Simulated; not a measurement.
# Timings for In32CP32: PBEsol and r²SCAN

The system is a supercell of composition In32CP32 with a charge of −1 per cell. A run at the r²SCAN level (65 atoms, 1×1×1 shifted k mesh) needed 8.3 s, on one NVIDIA GB200 GPU and 8 threads of an Arm Neoverse V2. Every run below took under a minute.

Cell: 65 atoms, edges of 11.756 Å, angles of 90°, 25.00 Å³ per atom. Single point with forces, populations and analysis of states, run with an electronic-structure code. Settings: plane waves to 500 eV with PAW; a 1×1×1 shifted k mesh; spin-polarised; symmetry off. r²SCAN took 8.3 s on one NVIDIA GB200 GPU and 8 threads of an Arm Neoverse V2. Result: gap 1.10 eV, largest force 0.130 eV/Å, net moment 3.00 μB.

Starting cell: 65 atoms, edges of 11.756 Å, angles of 90°, 25.00 Å³ per atom. Its atoms' positions may differ from those above. Relaxation of the atoms, run with an electronic-structure code. Further output: populations. Settings: plane waves to 420 eV with PAW; a 1×1×1 shifted k mesh; spin-polarised; symmetry off. PBEsol took 16 s on one NVIDIA GB200 GPU and 8 threads of an Arm Neoverse V2. Result: gap 0.61 eV, net moment 1.00 μB.

The r²SCAN run was launched with `dft run in.yaml --threads 8 --pin off --max-ram 118750MiB --runs-dir r --events-out ev --progress --plain --backend cuda --devices 0, --max-vram 170GiB`.

Times are wall-clock times, each measured once on a host shared with other jobs, which makes it rough. Other jobs may have used the GPU too. The times of the program are those of a development build of December 2026. With spin, its times can include a search for a lower state. Gaps lie between the cell's highest filled and lowest empty level on the k mesh. The results hold for the settings shown, and need not be converged.
